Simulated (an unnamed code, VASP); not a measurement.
# What PBE and HSE06 cost for MgBrF

The system is a slab of composition MgBrF. A run at the HSE06 level (3 atoms, 6×6×1 k mesh) needed 87 s in the unnamed code, on 4 threads of an Arm Neoverse V2.

Cell: 3 atoms, edges of 3.405, 3.405 and 29.374 Å, angles of 90°, 90° and 120°. Single points with forces, stress and bands on a path, computed with the unnamed code. Settings: no spin polarisation. Each one ran with 4 threads of an Arm Neoverse V2.

| Method | Basis | k mesh | Gap (eV) | Largest force (eV/Å) | Wall time | Notes |
| --- | --- | --- | --- | --- | --- | --- |
| PBE | PAW, 420 eV | 12×12×1 | 2.00 | 0.192 | 3.7 s |  |
| r²SCAN | PAW, 500 eV | 12×12×1 | 2.55 | 0.003 | 8.2 s |  |
| HF | PAW, 420 eV | 6×6×1 | 8.55 | 0.048 | 80 s |  |
| HSE06 | PAW, 420 eV | 6×6×1 | 3.09 | 0.054 | 87 s | also fields on a grid |
| PBE0 | PAW, 420 eV | 6×6×1 | 3.81 | 0.053 | 89 s |  |

At the same numerical settings on the same kind of machine, PBE0 took about 1.1 times as long as HF. No ratio to HF is drawn for HSE06, since the runs differ in settings.

The starting cell is the same as above. Relaxation of the atoms and part of the cell, run with the unnamed code. Further output: fields on a grid. Settings: plane waves to 420 eV with PAW; a 6×6×1 k mesh; no spin polarisation. HSE06 took 4.2 min on 4 threads of an Arm Neoverse V2. Result: gap 3.08 eV.

Another structure of this composition, at the start: 3 atoms, edges of 3.513, 3.513 and 28.988 Å, angles of 90°, 90° and 120°. Relaxations of the atoms and part of the cell, computed with the unnamed code. Further output: fields on a grid. Settings: a 12×12×1 k mesh; no spin polarisation. Each one ran with 4 threads of an Arm Neoverse V1.

| Method | Basis | Gap (eV) | Wall time |
| --- | --- | --- | --- |
| LDA | PAW, 420 eV | 2.52 | 21 s |
| r²SCAN | PAW, 500 eV | 3.53 | 36 s |

No cost ratio is given, since the runs differ in settings.

Another structure of this composition: 3 atoms, edges of 3.484, 3.484 and 28.988 Å, angles of 90°, 90° and 120°. Single points with forces and stress, computed with VASP 6.6.1. Settings: plane waves to 520 eV with PAW (Br, F, Mg); no spin polarisation.

| Method | k mesh | Gap (eV) | Largest force (eV/Å) |
| --- | --- | --- | --- |
| LDA | 12×12×1 | 2.72 | 0.267 |
| r²SCAN | 12×12×1 | 3.51 | 0.046 |
| PBE0 | 6×6×1 | 4.74 | 0.022 |

From LDA to r²SCAN the gap goes from 2.72 to 3.51 eV.

The HSE06 (single point) run was launched with `dft run input.yaml --threads 4 --pin off --max-ram 5529MiB --backend cpu --events-out ev --progress --plain --runs-dir out`.

Times are wall-clock times, each measured once on a shared host, where other jobs can slow it. The times of the unnamed code are those of a development build of December 2026. Gaps lie between the cell's highest filled and lowest empty level on the k mesh. Results belong to these settings; their convergence is not shown here.
